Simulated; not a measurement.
# N3H2Se at 2 levels of theory: results, times and hardware

N3H2Se (SMILES N#N.[NH2+]=[Se]) has 6 atoms, and is taken here with a charge of +1 and with spin multiplicity 1. A run at the CCSD(T)/def2-TZVP level (153 basis functions) finished in 36 s, on 2 threads of an Arm Neoverse V2. Every run below took under a minute.

Neighbour distances: N–Se 1.70 Å, N–N 1.10 Å, N–H 1.03 Å. No bond of normal length joins N2 and NH2Se, which come within 2.43 Å. Single points, computed with an electronic-structure code. Hardware for each run: 2 threads of an Arm Neoverse V2.

| Method | Basis | Energy (hartree) | Correlation energy (hartree) | HOMO–LUMO gap (eV) | Wall time | Notes |
| --- | --- | --- | --- | --- | --- | --- |
| PBE0 | def2-TZVPD (186 functions) | −2566.29398 | – | 3.65 | 3.6 s | also forces |
| CCSD(T) | def2-TZVP (153 functions) | −2565.02901 | −0.88819 | – | 36 s | 12 frozen orbitals |

No ratio is drawn from the two times, since the runs differ in settings.

The CCSD(T)/def2-TZVP run was launched with `dft run input.yaml --threads 2 --pin off --max-ram 4350MiB --events-out events.jsonl --progress --plain --runs-dir runs`.

Times are wall-clock times, each measured once on a host shared with other jobs, which makes it rough. The program was a development build of December 2026, and later builds may differ in speed. Unless noted, its times include a search for a lower state from other starts. Results belong to these settings; their convergence is not shown here.
